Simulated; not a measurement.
How long does CCSD(T) take for C4H10Al2Cl4?

C4H10Al2Cl4 (SMILES C[CH2][Al-]1([Cl])[Cl+][Al-]([Cl])([CH2]C)[Cl+]1) has 20 atoms, and is taken here as neutral and with spin multiplicity 1. A run at the CCSD(T)/def2-TZVPP level (516 basis functions) needed 51 s, on one NVIDIA H100 GPU and 4 threads of an AMD EPYC 7R13 (Zen 3).

Neighbour distances: Al–Cl 2.10 to 2.30 Å, Al–C 1.94 Å, C–C 1.53 Å, C–H 1.09 to 1.10 Å. Single points, run with an electronic-structure code. Each one ran with one NVIDIA H100 GPU and 4 threads of an AMD EPYC 7R13 (Zen 3).

Method     Basis                       Energy (hartree)  Correlation energy (hartree)  HOMO–LUMO gap (eV)  Dipole (D)  Wall time  Notes
BLYP-D4    def2-TZVPP (516 functions)  −2484.51591       –                             5.87                –           3.0 s
revPBE-D4  def2-TZVPP (516 functions)  −2484.13540       –                             5.97                –           2.6 s
B97M-V     def2-TZVPP (516 functions)  −2484.00568       –                             6.52                –           4.3 s
r²SCAN-D4  def2-TZVPP (516 functions)  −2484.32703       –                             6.51                0.14        3.9 s      also forces
HSE06-D4   def2-TZVPP (516 functions)  −2483.52429       –                             7.17                –           5.0 s
PBE0-D4    def2-TZVPP (516 functions)  −2483.57836       –                             7.94                –           4.1 s
ωB97X-V    def2-TZVPP (516 functions)  −2484.19757       –                             12.26               –           11 s
PBE-QIDH   def2-TZVPP (516 functions)  −2483.03744       –                             –                   –           4.1 s      34 frozen orbitals
MP2        def2-QZVPP (948 functions)  −2481.43747       −1.75866                      –                   –           11 s       34 frozen orbitals
RPA@PBE    def2-TZVPP (516 functions)  −2482.20183       −2.70462                      –                   –           7.0 s      34 frozen orbitals
CCSD(T)    def2-TZVPP (516 functions)  −2481.41477       −1.80802                      –                   –           51 s       34 frozen orbitals

No ratio to BLYP-D4/def2-TZVPP is drawn for the higher levels, because of different settings or a GPU on a shared host.

The CCSD(T)/def2-TZVPP run was launched with:
    dft run in.yaml --threads 4 --pin off --events-out ev --progress --plain --max-ram 46080MiB --backend cuda --devices 0, --max-vram 37GiB

Each time is the wall time of a single run on a host shared with other jobs, which makes it rough. Other jobs may have used the GPU too. The times of the program are those of a development build of December 2026. Unless noted, its times include a search for a lower state from other starts. The results hold for the settings shown, and need not be converged.
